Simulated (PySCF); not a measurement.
# C5H7FO at 2 levels of theory: results, times and hardware

C5H7FO (SMILES FCC1=COCC1) has 14 atoms, and is taken here as neutral and with spin multiplicity 1. An NMR calculation at the PBE0/pcSseg-1 level (154 basis functions) needed 11 s in PySCF, on 1 thread of an Intel Xeon 6975P-C (Granite Rapids). Every run below took under a minute.

Neighbour distances: C–F 1.37 Å, C–O 1.36 to 1.43 Å, C–C 1.33 to 1.54 Å, C–H 1.07 to 1.10 Å. TDDFT calculation with polarisability, computed with PySCF 2.14.0 (with in-house routines). Settings: def2-SVPD (202 functions); density fitting; continuum solvent, benzene. CAM-B3LYP (6 singlets) took 21 s on 1 thread of an Intel Xeon 6975P-C (Granite Rapids). Result: lowest singlet excitation 5.79 eV, HOMO–LUMO gap 8.78 eV.

The geometry is the same as above. NMR calculation, run with PySCF 2.14.0 (with in-house routines). Settings: pcSseg-1 (154 functions); density fitting; continuum solvent, benzene. PBE0 took 11 s on 1 thread of an Intel Xeon 6975P-C (Granite Rapids). Result: mean C shielding 96.3 ppm, mean H shielding 27.10 ppm, HOMO–LUMO gap 6.89 eV.

Each time is the wall time of a single run on a host shared with other jobs, which makes it rough. The results hold for the settings shown, and need not be converged.
